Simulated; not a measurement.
# AlSi2SbH: results and run times by method

AlSi2SbH (SMILES [AlH]1[Si]2=[Si]=[Sb+]12) has 5 atoms, and is taken here with a charge of +1 and with spin multiplicity 1. A run at the CCSD(T)/def2-SVP level (85 basis functions) took 3.6 s, on 1 thread of an Intel Xeon 6975P-C (Granite Rapids).

Neighbour distances include: Si–Sb 2.58 to 2.72 Å, Al–Sb 2.70 Å, Si–Si 2.32 Å, Al–Si 2.40 Å. Single points, computed with an electronic-structure code. Settings: core potential. Each run used 1 thread of an Intel Xeon 6975P-C (Granite Rapids).
- PBE0 (def2-TZVPD, 194 functions; also forces): 8.1 s; energy −1061.68416 hartree, HOMO–LUMO gap 3.93 eV
- MP2 (def2-TZVPP, 190 functions; 19 frozen orbitals): 6.0 s; energy −1060.00439 hartree, correlation energy −0.62073 hartree
- CCSD(T) (def2-SVP, 85 functions; 19 frozen orbitals): 3.6 s; energy −1059.47952 hartree, correlation energy −0.39127 hartree

No ratio to PBE0/def2-TZVPD is drawn for MP2/def2-TZVPP or CCSD(T)/def2-SVP, since the runs differ in settings.

Another geometry was used too. Neighbour distances include: Si–Sb 2.63 to 2.88 Å, Al–Sb 2.71 Å, Si–Si 2.33 Å, Al–Si 2.44 Å. Single point, computed with an electronic-structure code. Settings: def2-SVP (85 functions); no search from other starts; core potential. r²SCAN-D4 took 1.4 s on 1 thread of an Intel Xeon 6975P-C (Granite Rapids). Result: energy −1061.74537 hartree, HOMO–LUMO gap 2.15 eV.

The CCSD(T)/def2-SVP run was launched with `dft run input.yaml --threads 1 --pin off --max-ram 2610MiB --events-out events.jsonl --progress --plain --runs-dir runs`.

Each time is the wall time of a single run on a host shared with other jobs, which makes it rough. The program was a development build of December 2026, and later builds may differ in speed. Unless noted, its times include a search for a lower state from other starts. Results belong to these settings; their convergence is not shown here.
